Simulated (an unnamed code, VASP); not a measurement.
# Timings for NbSi22O48: PBE, HSE06 and more

The system is a supercell of composition NbSi22O48 with a charge of −2 per cell. A run at the HSE06 level (71 atoms, 1×1×1 k mesh) finished in 4.2 min in the unnamed code, on 8 threads of an Intel Xeon Platinum 8259CL (Cascade Lake), building on an earlier run.

Cell: 71 atoms, edges of 10.042, 10.042 and 11.019 Å, angles of 90°, 90° and 120°, 13.55 Å³ per atom. Single points with forces, run with the unnamed code. Settings: a 1×1×1 k mesh; spin-polarised; total moment held. Hardware for each run: 8 threads of an Intel Xeon Platinum 8259CL (Cascade Lake).
- PBE (plane waves to 420 eV with PAW (an earlier set); started from an earlier run): 7.1 s; gap 0.32 eV, largest force 0.029 eV/Å, net moment 1.00 μB
- r²SCAN (plane waves to 500 eV with PAW (an earlier set)): 42 s; gap 0.43 eV, largest force 0.463 eV/Å, net moment 1.00 μB
- HSE06 (plane waves to 420 eV with PAW (an earlier set); started from an earlier run; also populations, field gradients and analysis of states): 4.2 min; gap 1.00 eV, largest force 1.327 eV/Å, net moment 1.00 μB

No ratio to PBE is drawn for r²SCAN or HSE06, since the runs differ in settings. From PBE to HSE06 the gap goes from 0.32 to 1.00 eV.

The cell is the same as above. Single points with forces, stress and populations, run with VASP 6.6.1. Settings: a 1×1×1 k mesh; spin-polarised; total moment held.
- PBE (plane waves to 520 eV with PAW (Nb_sv, O, Si)): largest force 0.182 eV/Å, net moment 1.00 μB
- r²SCAN (plane waves to 580 eV with PAW (Nb_sv, O, Si)): largest force 0.413 eV/Å, net moment 1.00 μB

The HSE06 run was launched with `dft run input.yaml --threads 8 --pin off --max-ram 19783MiB --backend cpu --events-out ev --progress --plain --runs-dir out`.

Times are wall-clock times, each measured once on a host shared with other jobs, which makes it rough. The times of the unnamed code are those of a development build of December 2026. With spin, its times can include a search for a lower state. Gaps lie between the cell's highest filled and lowest empty level on the k mesh. The 1×1×1 mesh is coarse, and a denser one would cost more. The results hold for the settings shown, and need not be converged.
